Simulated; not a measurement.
Timings for Ge14H24: PBE, RPA@PBE and more

Ge14H24 has 38 atoms, and is taken here as neutral and with spin multiplicity 1. A run at the RPA@PBE/def2-SVP level (568 basis functions) took 17 s, on one NVIDIA H100 GPU and 4 threads of an AMD EPYC 7R13 (Zen 3), building on an earlier run.

Neighbour distances: Ge–Ge 2.43 Å, Ge–H 1.54 to 1.55 Å. Single points, computed with an electronic-structure code. Settings: no search from other starts. Hardware for each run: one NVIDIA H100 GPU and 4 threads of an AMD EPYC 7R13 (Zen 3).

Method     Basis                        Energy (hartree)  Correlation energy (hartree)  HOMO–LUMO gap (eV)  Wall time  Notes
PBE-D4     def2-TZVP (816 functions)    −29088.33291      –                             4.54                7.5 s      density fitting; started from an earlier run
r²SCAN-D4  def2-TZVP (816 functions)    −29092.62939      –                             4.93                8.0 s      density fitting; started from an earlier run
BHLYP-D4   def2-TZVP (816 functions)    −29092.51476      –                             7.79                13 s       density fitting; started from an earlier run
PBE0       aug-cc-pVDZ (720 functions)  −29088.62044      –                             –                   11 s       density fitting
MP2        def2-SVP (568 functions)     −29068.86821      −3.26233                      –                   12 s       126 frozen orbitals; started from an earlier run
RPA@PBE    def2-SVP (568 functions)     −29070.22294      −4.91230                      –                   17 s       126 frozen orbitals; started from an earlier run

No ratio to PBE-D4/def2-TZVP is drawn for the higher levels, because of different settings or a start from an earlier run.

The RPA@PBE/def2-SVP run was launched with:
    dft run in.yaml --threads 4 --pin off --events-out ev --progress --plain --max-ram 66560MiB --backend cuda --devices 0, --max-vram 37GiB

Each time is the wall time of a single run on a shared host, where other jobs can slow it. Other jobs may have used the GPU too. The times of the program are those of a development build of December 2026. Results belong to these settings; their convergence is not shown here.
